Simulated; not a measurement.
# Ga2OF at 2 levels of theory: results, times and hardware

Ga2OF (SMILES [F][Ga].[O][Ga]) has 4 atoms, and is taken here as neutral and with spin multiplicity 2. A run at the r²SCAN-D4/def2-SVP level (92 basis functions) took 2.8 s, on 2 threads of an Intel Xeon Platinum 8259CL (Cascade Lake). Every run below took under a minute.

Neighbour distances: Ga–F 1.87 Å, Ga–O 1.65 Å. No bond of normal length joins GaF and GaO, which come within 2.54 Å. Single points, computed with an electronic-structure code. Settings: unrestricted. Hardware for each run: 2 threads of an Intel Xeon Platinum 8259CL (Cascade Lake).

| Method | Basis | Energy (hartree) | Wall time | Notes |
| --- | --- | --- | --- | --- |
| r²SCAN-D4 | def2-SVP (92 functions) | −4024.05833 | 2.8 s | no search from other starts |
| HF | STO-3G (46 functions) | −3973.82743 | 32 s |  |

No ratio is drawn from the two times, since the runs differ in settings. ⟨S²⟩ of the unrestricted determinant reaches 2.46, against 0.75 for a pure spin state.

The r²SCAN-D4/def2-SVP run was launched with `dft run input.yaml --threads 2 --pin off --max-ram 4350MiB --events-out events.jsonl --progress --plain --runs-dir runs`.

Times are wall-clock times, each measured once on a shared host, where other jobs can slow it. The times of the program are those of a development build of December 2026. Unless noted, its times include a search for a lower state from other starts. The results hold for the settings shown, and need not be converged.
